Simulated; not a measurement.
# The cost of calculations on C2H7BO2Te

C2H7BO2Te (SMILES CC[Te]B(O)O) has 13 atoms, and is taken here as neutral and with spin multiplicity 1. A run at the CCSD(T)/def2-TZVPP level (303 basis functions) finished in 14 s, on one NVIDIA H100 GPU and 2 threads of an AMD EPYC 7R13 (Zen 3).

Neighbour distances include: C–Te 2.16 Å, B–Te 2.18 Å, B–O 1.36 Å, C–C 1.51 Å. Single points, computed with an electronic-structure code. Settings: core potential. Hardware for each run: one NVIDIA H100 GPU and 2 threads of an AMD EPYC 7R13 (Zen 3).

| Method | Basis | Energy (hartree) | Correlation energy (hartree) | HOMO–LUMO gap (eV) | Dipole (D) | Wall time | Notes |
| --- | --- | --- | --- | --- | --- | --- | --- |
| PBE-D4 | def2-TZVPP (303 functions) | −523.67184 | – | 3.91 | 2.41 | 8.5 s | also forces |
| r²SCAN-D4 | def2-TZVPP (303 functions) | −523.95005 | – | 4.38 | 2.54 | 9.0 s | also forces |
| PBE0-D4 | def2-TZVPP (303 functions) | −523.70822 | – | 5.76 | – | 6.5 s |  |
| ωB97M-V | def2-TZVPP (303 functions) | −523.85172 | – | 9.56 | 2.44 | 11 s | also forces |
| ωB97X-V | def2-TZVPP (303 functions) | −523.88573 | – | 9.91 | – | 9.5 s |  |
| B2PLYP | def2-TZVPP (303 functions) | −523.60790 | – | – | – | 9.5 s | 9 frozen orbitals |
| MP2 | def2-QZVPP (577 functions) | −523.09506 | −1.62665 | – | – | 9.5 s | 9 frozen orbitals |
| CCSD(T) | def2-TZVPP (303 functions) | −522.90699 | −1.45237 | – | – | 14 s | 9 frozen orbitals |

No ratio to PBE-D4/def2-TZVPP is drawn for the higher levels, because of different settings or a GPU on a shared host.

The CCSD(T)/def2-TZVPP run was launched with `dft run in.yaml --threads 2 --pin off --events-out ev --progress --plain --max-ram 32768MiB --backend cuda --devices 0, --max-vram 18GiB`.

Each time is the wall time of a single run on a host shared with other jobs, which makes it rough. Other jobs may have used the GPU too. The times of the program are those of a development build of December 2026. Unless noted, its times include a search for a lower state from other starts. Results belong to these settings; their convergence is not shown here.
